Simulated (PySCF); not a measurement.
# What CAM-B3LYP and PBE0 cost for C9H15B

C9H15B (SMILES C1CC1B(C1CC1)C1CC1) has 25 atoms, and is taken here as neutral and with spin multiplicity 1. An NMR calculation at the PBE0/pcSseg-1 level (245 basis functions) finished in 67 s in PySCF, on 1 thread of an Arm Neoverse V2. Every run below took under five minutes.

Neighbour distances: C–C 1.48 to 1.52 Å, B–C 1.56 Å, C–H 1.09 to 1.10 Å. NMR calculations, computed with PySCF 2.14.0 (with in-house routines). Settings: pcSseg-1 (245 functions); density fitting. Each one ran with 1 thread of an Arm Neoverse V2.
- CAM-B3LYP: 68 s; mean C shielding 176.4 ppm, mean H shielding 30.82 ppm, HOMO–LUMO gap 10.25 eV
- PBE0 (also field gradients and fields on a grid): 67 s; mean C shielding 177.3 ppm, mean H shielding 30.73 ppm, HOMO–LUMO gap 7.75 eV

No ratio is drawn from the two times, since the runs differ in settings.

Each time is the wall time of a single run on a shared host, where other jobs can slow it. Results belong to these settings; their convergence is not shown here.
